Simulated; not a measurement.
# The cost of calculations on GeSi2H3F

GeSi2H3F (SMILES F[SiH]1[SiH2][Ge]1) has 7 atoms, and is taken here as neutral and with spin multiplicity 1. A run at the CCSD(T)/def2-SVP level (97 basis functions) finished in 8.4 s, on 1 thread of an Intel Xeon Platinum 8488C (Sapphire Rapids). Every run below took under a minute.

Neighbour distances: Ge–Si 2.30 Å, Si–Si 2.59 Å, Si–F 1.63 Å, Si–H 1.50 Å. Single points, run with an electronic-structure code. Each run used 1 thread of an Intel Xeon Platinum 8488C (Sapphire Rapids).
- PBE0 (def2-TZVPD, 207 functions; also forces): 11 s; energy −2757.10811 hartree, HOMO–LUMO gap 3.96 eV, dipole 1.48 D
- MP2 (def2-TZVPP, 205 functions; 20 frozen orbitals): 8.1 s; energy −2755.20216 hartree, correlation energy −0.73407 hartree
- CCSD(T) (def2-SVP, 97 functions; 20 frozen orbitals): 8.4 s; energy −2754.51222 hartree, correlation energy −0.64954 hartree

No ratio to PBE0/def2-TZVPD is drawn for MP2/def2-TZVPP or CCSD(T)/def2-SVP, since the runs differ in settings.

The CCSD(T)/def2-SVP run was launched with `dft run input.yaml --threads 1 --pin off --max-ram 2610MiB --events-out events.jsonl --progress --plain --runs-dir runs`.

Each time is the wall time of a single run on a host shared with other jobs, which makes it rough. The times of the program are those of a development build of December 2026. Unless noted, its times include a search for a lower state from other starts. The results hold for the settings shown, and need not be converged.
